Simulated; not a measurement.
# Timings for Ge5Se: PBE, MP2 and more

Ge5Se has 6 atoms, and is taken here as neutral and with spin multiplicity 1. A run at the MP2/def2-TZVP level (288 basis functions) needed 23 s, on 4 threads of an Arm Neoverse V2, building on an earlier run.

Neighbour distances: Ge–Se 2.34 Å, Ge–Ge 2.35 to 2.71 Å. Single points, computed with an electronic-structure code. Settings: def2-TZVP (288 functions); no search from other starts; started from an earlier run. Each run used 4 threads of an Arm Neoverse V2.

| Method | Energy (hartree) | Correlation energy (hartree) | HOMO–LUMO gap (eV) | Dipole (D) | Wall time | Notes |
| --- | --- | --- | --- | --- | --- | --- |
| PBE-D4 | −12784.80094 | – | 1.82 | 0.32 | 7.0 s | also forces |
| r²SCAN-D4 | −12786.63740 | – | 2.01 | – | 13 s |  |
| BHLYP-D4 | −12786.56494 | – | 4.25 | – | 15 s |  |
| PBE0-D4 | −12785.10820 | – | 3.05 | – | 16 s |  |
| MP2 | −12778.21652 | −1.51131 | – | – | 23 s | 54 frozen orbitals |

No ratio to PBE-D4 is drawn for the higher levels, since the runs differ in settings.

The MP2 run was launched with `dft run in.yaml --threads 4 --pin off --events-out ev --progress --plain --max-ram 4787MiB`.

Times are wall-clock times, each measured once on a shared host, where other jobs can slow it. The program was a development build of December 2026, and later builds may differ in speed. The results hold for the settings shown, and need not be converged.
